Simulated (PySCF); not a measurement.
# Timings for C2H4: HF, CCSD(T) and more

C2H4 has 6 atoms, and is taken here with a charge of −1 and with spin multiplicity 4, which need not be its ground state. A run at the CCSD(T)/ma-def2-TZVP level (94 basis functions) took 88 s in PySCF, on 1 thread of an Intel Xeon Platinum 8259CL (Cascade Lake).

Neighbour distances: C–C 1.46 Å, C–H 1.09 to 1.11 Å. Single points, run with PySCF 2.14.0 (with in-house routines). Settings: ma-def2-TZVP (94 functions); unrestricted. Hardware for each run: 1 thread of an Intel Xeon Platinum 8259CL (Cascade Lake).

| Method | Energy (hartree) | Correlation energy (hartree) | Wall time | Notes |
| --- | --- | --- | --- | --- |
| HF | −77.93597 | – | 0.77 s | density fitting |
| PBE0-D3(BJ) | −78.36807 | – | 3.4 s | density fitting |
| MP2 | −78.22380 | −0.28782 | 2.5 s | 2 frozen orbitals |
| CCSD(T) | −78.26847 | −0.33249 | 88 s | 2 frozen orbitals |

No ratio to HF is drawn for PBE0-D3(BJ), MP2 or CCSD(T), because of different settings or a very short run. The highest filled level lies above zero in at least one run, where the extra charge is then held only by the finite basis. MP2 gives 87 % of the correlation energy of CCSD(T).

Times are wall-clock times, each measured once on a host shared with other jobs, which makes it rough. The results hold for the settings shown, and need not be converged.
